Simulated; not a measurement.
What PBE and full CI cost for BeGaH

BeGaH has 3 atoms, and is taken here as neutral and with spin multiplicity 3, which need not be its ground state. A run at the full CI/cc-pVDZ level (46 basis functions) took 54 s, on 1 thread of an Arm Neoverse V1. Every run below took under a minute.

Neighbour distances: Be–Ga 2.52 Å, Be–H 1.36 Å. Single points, run with an electronic-structure code. Each run used 1 thread of an Arm Neoverse V1.

Method    Basis                    Energy (hartree)  Correlation energy (hartree)  Wall time  Notes
BLYP      cc-pVDZ (46 functions)   −1940.14041       –                             1.4 s      unrestricted
PBE       cc-pVDZ (46 functions)   −1939.74653       –                             1.5 s      unrestricted
r²SCAN    cc-pVDZ (46 functions)   −1940.04808       –                             4.4 s      unrestricted
HF        cc-pVDZ (46 functions)   −1938.37021       –                             0.63 s     unrestricted
B3LYP     cc-pVDZ (46 functions)   −1940.13450       –                             2.4 s      unrestricted
HSE06     cc-pVDZ (46 functions)   −1939.79013       –                             2.8 s      unrestricted
PBE0      cc-pVDZ (46 functions)   −1939.79203       –                             2.5 s      unrestricted
B2PLYP    cc-pVDZ (46 functions)   −1939.63408       –                             2.0 s      15 frozen orbitals; unrestricted
MP2       def2-SVP (46 functions)  −1938.19732       −0.06043                      0.39 s     15 frozen orbitals; unrestricted; no search from other starts
RPA@PBE   cc-pVDZ (46 functions)   −1938.52338       −0.17691                      2.3 s      15 frozen orbitals; unrestricted
CCSD(T)   cc-pVDZ (46 functions)   −1938.46544       −0.09523                      2.5 s      15 frozen orbitals; unrestricted
CCSDT(Q)  cc-pVDZ (46 functions)   −1938.46650       −0.09629                      7.0 s      15 frozen orbitals; unrestricted
full CI   cc-pVDZ (46 functions)   −1938.46624       –                             54 s       15 frozen orbitals; restricted open-shell

No ratio to PBE/cc-pVDZ is drawn for the higher levels, because of different settings or searches for a lower state. CCSDT(Q)/cc-pVDZ lies 1.06 millihartree below CCSD(T)/cc-pVDZ.

The full CI/cc-pVDZ run was launched with:
    dft run in.yaml --threads 1 --pin off --events-out ev --progress --plain --max-ram 2393MiB

Each time is the wall time of a single run on a host shared with other jobs, which makes it rough. The program was a development build of December 2026, and later builds may differ in speed. Unless noted, its times include a search for a lower state from other starts. Results belong to these settings; their convergence is not shown here.
